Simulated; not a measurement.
What r²SCAN and CCSD(T) cost for C6H9NO

C6H9NO (SMILES COC1CC(C#N)C1) has 17 atoms, and is taken here as neutral and with spin multiplicity 1. A run at the CCSD(T)/def2-SVP level (157 basis functions) needed 2.2 min, on 2 threads of an Intel Xeon at 2.5 GHz (Skylake/Cascade Lake). Every run below took under five minutes.

Neighbour distances: C–O 1.39 to 1.41 Å, C–N 1.16 Å, C–C 1.46 to 1.56 Å, C–H 1.10 to 1.11 Å. Single points, computed with an electronic-structure code. Each run used 2 threads of an Intel Xeon at 2.5 GHz (Skylake/Cascade Lake).

Method   Basis                       Energy (hartree)  Correlation energy (hartree)  Wall time  Notes
MP2      def2-TZVPP (374 functions)  −363.26173        −1.41358                      44 s       8 frozen orbitals
CCSD(T)  def2-SVP (157 functions)    −362.69602        −1.25827                      2.2 min    8 frozen orbitals

No ratio is drawn from the two times, since the runs differ in settings.

Another geometry was used too. Neighbour distances: C–O 1.40 to 1.41 Å, C–N 1.14 Å, C–C 1.43 to 1.55 Å, C–H 1.09 to 1.10 Å. Single point, run with an electronic-structure code. Settings: def2-SVP (157 functions); no search from other starts. r²SCAN-D4 took 5.4 s on 2 threads of an Intel Xeon at 2.5 GHz (Skylake/Cascade Lake). Result: energy −363.48801 hartree, HOMO–LUMO gap 6.48 eV.

The CCSD(T)/def2-SVP run was launched with:
    dft run input.yaml --threads 2 --pin off --max-ram 5220MiB --events-out events.jsonl --progress --plain --runs-dir runs

Each time is the wall time of a single run on a host shared with other jobs, which makes it rough. The program was a development build of December 2026, and later builds may differ in speed. Unless noted, its times include a search for a lower state from other starts. Results belong to these settings; their convergence is not shown here.
